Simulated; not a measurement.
# Cs2RbRuF6: results and run times by method

The system is a crystal of composition Cs2RbRuF6. A run at the r²SCAN level (10 atoms, 6×6×6 k mesh) took 22 min, on 2 threads of an Arm Neoverse N1.

Cell: 10 atoms, space group Fm-3m, edges of 6.680 Å, angles of 60°, 21.08 Å³ per atom. Single points with forces, stress and populations, run with an electronic-structure code. Settings: spin-polarised.

| Method | Basis | k mesh | Gap (eV) | Pressure (GPa) | Largest force (eV/Å) | Net moment (μB) | Wall time | Hardware | Notes |
| --- | --- | --- | --- | --- | --- | --- | --- | --- | --- |
| PBE | PAW, 420 eV | 4×4×4 | none | −0.4 | 0.163 | 1.00 | 22 s | 1 thread, Arm Neoverse V1 |  |
| r²SCAN | PAW, 500 eV | 6×6×6 | 0.86 | −2.4 | 0.335 | 1.00 | 22 min | 2 threads, Arm Neoverse N1 | also Bader charges and fields on a grid |

No ratio is drawn from the two times, since the runs differ in hardware and settings.

The r²SCAN run was launched with `dft run input.yaml --threads 2 --pin off --max-ram 4096MiB --backend cpu --events-out ev --progress --plain --runs-dir out`.

Each time is the wall time of a single run on a shared host, where other jobs can slow it. The program was a development build of December 2026, and later builds may differ in speed. With spin, its times can include a search for a lower state. Gaps are read on the k mesh, which can miss the band edges. Results belong to these settings; their convergence is not shown here.
